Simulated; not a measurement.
# The cost of calculations on C5H4OSe

C5H4OSe (SMILES [Se]=Cc1ccco1) has 11 atoms, and is taken here as neutral and with spin multiplicity 1. A run at the r²SCAN-D4/def2-SVP level (136 basis functions) needed 2.4 s, on 4 threads of an Arm Neoverse V1. Every run below took under ten seconds.

Neighbour distances: C–Se 1.77 Å, C–O 1.33 to 1.35 Å, C–C 1.37 to 1.41 Å, C–H 1.07 to 1.08 Å. Single points, run with an electronic-structure code. Hardware for each run: 4 threads of an Arm Neoverse V1.
- r²SCAN-D4 (def2-SVP, 136 functions; no search from other starts): 2.4 s; energy −2669.03050 hartree
- HF (STO-3G, 52 functions): 0.32 s; energy −2636.67957 hartree

No cost ratio is given, since the runs differ in settings.

The r²SCAN-D4/def2-SVP run was launched with `dft run input.yaml --threads 4 --pin off --max-ram 7830MiB --events-out events.jsonl --progress --plain --runs-dir runs`.

Times are wall-clock times, each measured once on a shared host, where other jobs can slow it. The times of the program are those of a development build of December 2026. Unless noted, its times include a search for a lower state from other starts. Results belong to these settings; their convergence is not shown here.
